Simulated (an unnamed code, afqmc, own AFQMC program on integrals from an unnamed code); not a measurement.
Timings for SbH: PBE, full CI and more

SbH has 2 atoms, and is taken here with a charge of +1 and with spin multiplicity 2. A run at the full CI/def2-TZVPP level (64 basis functions) finished in 7.0 min in the unnamed code, on 1 thread of an Intel Xeon at 2.5 GHz.

Neighbour distances: Sb–H 1.71 Å. Single points, run with the unnamed code. Settings: core potential.

Method    Basis                       Energy (hartree)  Correlation energy (hartree)  Wall time  Hardware                                           Notes
PBE       def2-TZVPP (64 functions)   −240.47990        –                             3.7 s      1 thread, Intel Xeon at 2.5 GHz                    unrestricted
r²SCAN    def2-TZVPP (64 functions)   −240.57576        –                             7.5 s      1 thread, Intel Xeon at 2.5 GHz                    unrestricted
HF        def2-TZVPP (64 functions)   −239.52693        –                             4.2 s      1 thread, Intel Xeon at 2.5 GHz                    unrestricted
B3LYP     def2-TZVPP (64 functions)   −240.57206        –                             5.5 s      1 thread, Intel Xeon at 2.5 GHz                    unrestricted
PBE0      def2-TZVPP (64 functions)   −240.49157        –                             2.9 s      1 thread, Intel Xeon at 2.5 GHz                    unrestricted
ωB97M-V   def2-TZVPP (64 functions)   −240.44854        –                             10 s       1 thread, Intel Xeon at 2.5 GHz                    unrestricted
B2PLYP    def2-TZVPP (64 functions)   −240.21099        –                             7.0 s      1 thread, Intel Xeon at 2.5 GHz                    9 frozen orbitals; unrestricted
MP2       def2-SVP (31 functions)     −239.59428        −0.07488                      1.8 s      1 thread, Intel Xeon at 2.5 GHz                    4 frozen orbitals; unrestricted; also forces
RPA@PBE   def2-TZVPP (64 functions)   −239.68428        −0.17190                      7.1 s      1 thread, Intel Xeon at 2.5 GHz                    9 frozen orbitals; unrestricted
CCSD(T)   def2-TZVPP (64 functions)   −239.62050        −0.09357                      12 s       1 thread, Intel Xeon at 2.5 GHz                    9 frozen orbitals; unrestricted
CCSD(T)   def2-QZVPP (112 functions)  −239.62699        −0.09852                      8.0 s      1 × NVIDIA H100 + 1 thread, AMD EPYC 7R13 (Zen 3)  9 frozen orbitals; unrestricted
CCSDT(Q)  def2-TZVPP (64 functions)   −239.62107        −0.09414                      54 s       1 thread, Intel Xeon at 2.5 GHz                    9 frozen orbitals; unrestricted
CCSDTQ    def2-SVP (31 functions)     −239.59703        −0.07762                      22 s       1 thread, Intel Xeon at 2.5 GHz                    9 frozen orbitals; unrestricted
full CI   def2-TZVPP (64 functions)   −239.62079        –                             7.0 min    1 thread, Intel Xeon at 2.5 GHz                    9 frozen orbitals; restricted open-shell

No ratio to PBE/def2-TZVPP is drawn for the higher levels, because of different hardware or settings or searches for a lower state. CCSDT(Q)/def2-TZVPP lies 0.57 millihartree below CCSD(T)/def2-TZVPP. A busy host probably lengthened several of these runs.

The geometry is the same as above. Single point, computed with afqmc (an in-house AFQMC program). Settings: def2-SVP (31 functions); unrestricted; 5 correlated electrons; integrals made beforehand. AFQMC/CISD (phaseless, with the CISD trial state; statistical error 0.05 millihartree) result: energy −239.59696 hartree.

The full CI/def2-TZVPP run was launched with:
    dft run in.yaml --threads 1 --pin off --events-out ev --progress --plain --max-ram 2393MiB

Times are wall-clock times, each measured once on a shared host, where other jobs can slow it. Other jobs may have used the GPU too. The times of the unnamed code are those of a development build of December 2026. Unless noted, its times include a search for a lower state from other starts. Results belong to these settings; their convergence is not shown here.
